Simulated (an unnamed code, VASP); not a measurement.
The cost of calculations on Hf3N3

The system is a slab of composition Hf3N3. A run at the r²SCAN level (6 atoms, 13×13×1 k mesh) took 9.8 min in VASP, with 1 MPI rank on a virtual AMD Turin.

Starting cell: 6 atoms, edges of 3.216, 4.548 and 17.216 Å, angles of 90°. Relaxation of the atoms, computed with the unnamed code. Further output: fields on a grid. Settings: plane waves to 420 eV with PAW (an earlier set); a 12×10×1 k mesh; no spin polarisation; PBE. Result: no gap.

Another structure of this composition: 6 atoms, edges of 3.200, 3.200 and 15.705 Å, angles of 90°. Single point with forces, stress and fields on a grid, run with VASP 6.6.1. Settings: plane waves to 580 eV with PAW (Hf_pv, N); a 13×13×1 k mesh; no spin polarisation. r²SCAN took 9.8 min with 1 MPI rank on a virtual AMD Turin. Result: no gap, largest force 0.078 eV/Å.

The time of r²SCAN includes a first step with PBE, which took 2.2 min.

Each step of the r²SCAN run was launched with:
    mpirun -np 1 vasp_std > vasp.out

Times are wall-clock times, each measured once on a shared host, where other jobs can slow it. Results belong to these settings; their convergence is not shown here.
